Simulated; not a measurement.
# Timings for NaCN: PBE and G₀W₀@PBE

The system is a crystal of composition NaCN. A run at the G₀W₀@PBE level (3 atoms, 4×4×4 k mesh) took 4.0 min, on 4 threads of an Intel Xeon Platinum 8259CL (Cascade Lake).

Cell: 3 atoms, space group Imm2, edges of 4.135 Å, angles of 127.1°, 94.6° and 108.5°, 16.64 Å³ per atom. Single points, computed with an electronic-structure code. Settings: no spin polarisation.
- PBE (plane waves to 420 eV with PAW; 6×6×6 mesh; also forces and stress): 3.0 s on 1 thread of an Arm Neoverse V1; gap 5.24 eV, pressure 0.0 GPa, largest force 0.219 eV/Å
- G₀W₀@PBE (plane waves to 500 eV with PAW; 4×4×4 mesh; 312 empty bands; screening to 300 eV; contour deformation): 4.0 min on 4 threads of an Intel Xeon Platinum 8259CL (Cascade Lake); gap 9.05 eV

No ratio is drawn from the two times, since the runs differ in hardware and settings. The 9.05 eV of G₀W₀@PBE is a quasiparticle gap; its starting point has 5.24 eV.

The G₀W₀@PBE run was launched with `dft run input.yaml --threads 4 --pin off --max-ram 12288MiB --backend cpu --events-out ev --progress --plain --runs-dir out`.

Each time is the wall time of a single run on a host shared with other jobs, which makes it rough. The program was a development build of December 2026, and later builds may differ in speed. Gaps are read on the k mesh, which can miss the band edges. Results belong to these settings; their convergence is not shown here.
